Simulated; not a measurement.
# What PBE and PBE0 cost for ZnSi2H6

ZnSi2H6 has 9 atoms, and is taken here with a charge of +1 and with spin multiplicity 2. A run at the PBE0-D4/def2-TZVP level (158 basis functions) took 2.6 s, on 4 threads of an Arm Neoverse V2, building on an earlier run.

Neighbour distances: Zn–Si 2.39 Å, Si–H 1.51 Å. Single points, computed with an electronic-structure code. Settings: def2-TZVP (158 functions); unrestricted; no search from other starts; started from an earlier run. Each run used 4 threads of an Arm Neoverse V2.

| Method | Energy (hartree) | Wall time |
| --- | --- | --- |
| PBE-D4 | −2361.09912 | 1.8 s |
| r²SCAN-D4 | −2361.59786 | 4.7 s |
| PBE0-D4 | −2361.17381 | 2.6 s |

No ratio to PBE-D4 is drawn for r²SCAN-D4 or PBE0-D4, because of a start from an earlier run.

The PBE0-D4 run was launched with `dft run in.yaml --threads 4 --pin off --events-out ev --progress --plain --max-ram 3916MiB`.

Each time is the wall time of a single run on a host shared with other jobs, which makes it rough. The program was a development build of December 2026, and later builds may differ in speed. Results belong to these settings; their convergence is not shown here.
